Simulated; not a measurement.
Timings for TiCl2: PBE and r²SCAN

The system is a slab of composition TiCl2. A run at the r²SCAN level (3 atoms, 12×12×1 k mesh) needed 16 s, on 2 threads of an Arm Neoverse V2. Every run below took under a minute.

Cell: 3 atoms, edges of 3.239, 3.239 and 32.000 Å, angles of 90°, 90° and 120°. Single points with forces, stress, bands on a path, populations and fields on a grid, run with an electronic-structure code. Settings: a 12×12×1 k mesh; no spin polarisation. Each run used 2 threads of an Arm Neoverse V2.

Method      Basis        Gap (eV)  Largest force (eV/Å)  Wall time  Notes
PBE-D3(BJ)  PAW, 420 eV  0.93      0.000                 24 s       also DOS and Bader charges
r²SCAN      PAW, 500 eV  1.04      0.006                 16 s

No cost ratio is given, since the runs differ in settings.

The r²SCAN run was launched with:
    dft run input.yaml --threads 2 --pin off --max-ram 5120MiB --backend cpu --events-out ev --progress --plain --runs-dir out

Each time is the wall time of a single run on a host shared with other jobs, which makes it rough. The program was a development build of December 2026, and later builds may differ in speed. Gaps lie between the cell's highest filled and lowest empty level on the k mesh. Results belong to these settings; their convergence is not shown here.
